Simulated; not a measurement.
# Timings for C2H3AgOSe: PBE, CCSD(T) and more

C2H3AgOSe has 8 atoms, and is taken here with a charge of +1 and with spin multiplicity 2. A run at the CCSD(T)/def2-SVP level (120 basis functions) finished in 95 s, on 4 threads of an Arm Neoverse V1, building on an earlier run. Every run below took under five minutes.

Neighbour distances include: Ag–Se 2.42 Å, Ag–C 2.00 Å, C–Se 1.98 Å, C–O 1.15 Å. Single points, computed with an electronic-structure code. Settings: unrestricted; no search from other starts; core potential; started from an earlier run. Hardware for each run: 4 threads of an Arm Neoverse V1.

| Method | Basis | Energy (hartree) | Correlation energy (hartree) | Wall time | Notes |
| --- | --- | --- | --- | --- | --- |
| PBE-D4 | def2-TZVP (199 functions) | −2701.08719 | – | 3.8 s |  |
| r²SCAN-D4 | def2-TZVP (199 functions) | −2701.56320 | – | 10 s |  |
| PBE0-D4 | def2-TZVP (199 functions) | −2701.14196 | – | 6.5 s |  |
| CCSD(T) | def2-SVP (120 functions) | −2698.69491 | −1.04939 | 95 s | 12 frozen orbitals |

No ratio to PBE-D4/def2-TZVP is drawn for r²SCAN-D4/def2-TZVP, PBE0-D4/def2-TZVP or CCSD(T)/def2-SVP, because of different settings or a start from an earlier run.

The CCSD(T)/def2-SVP run was launched with `dft run in.yaml --threads 4 --pin off --events-out ev --progress --plain --max-ram 3916MiB`.

Each time is the wall time of a single run on a shared host, where other jobs can slow it. The program was a development build of December 2026, and later builds may differ in speed. Results belong to these settings; their convergence is not shown here.
